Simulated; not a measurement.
# The cost of calculations on C5H6BrN

C5H6BrN (SMILES Cn1ccc(Br)c1) has 13 atoms, and is taken here as neutral and with spin multiplicity 1. A run at the r²SCAN-D4/def2-SVP level (146 basis functions) finished in 1.6 s, on 2 threads of an Intel Xeon 6975P-C (Granite Rapids).

Neighbour distances: C–Br 1.89 Å, C–N 1.36 to 1.44 Å, C–C 1.37 to 1.41 Å, C–H 1.07 to 1.09 Å. Single points, computed with an electronic-structure code. Each one ran with 2 threads of an Intel Xeon 6975P-C (Granite Rapids).

| Method | Basis | Energy (hartree) | HOMO–LUMO gap (eV) | Wall time | Notes |
| --- | --- | --- | --- | --- | --- |
| r²SCAN-D4 | def2-SVP (146 functions) | −2822.38905 | 5.28 | 1.6 s | no search from other starts |
| HF | STO-3G (54 functions) | −2788.90100 | – | 0.24 s |  |

No ratio is drawn from the two times, since the runs differ in settings.

The r²SCAN-D4/def2-SVP run was launched with `dft run input.yaml --threads 2 --pin off --max-ram 5220MiB --events-out events.jsonl --progress --plain --runs-dir runs`.

Times are wall-clock times, each measured once on a host shared with other jobs, which makes it rough. The program was a development build of December 2026, and later builds may differ in speed. Unless noted, its times include a search for a lower state from other starts. Results belong to these settings; their convergence is not shown here.
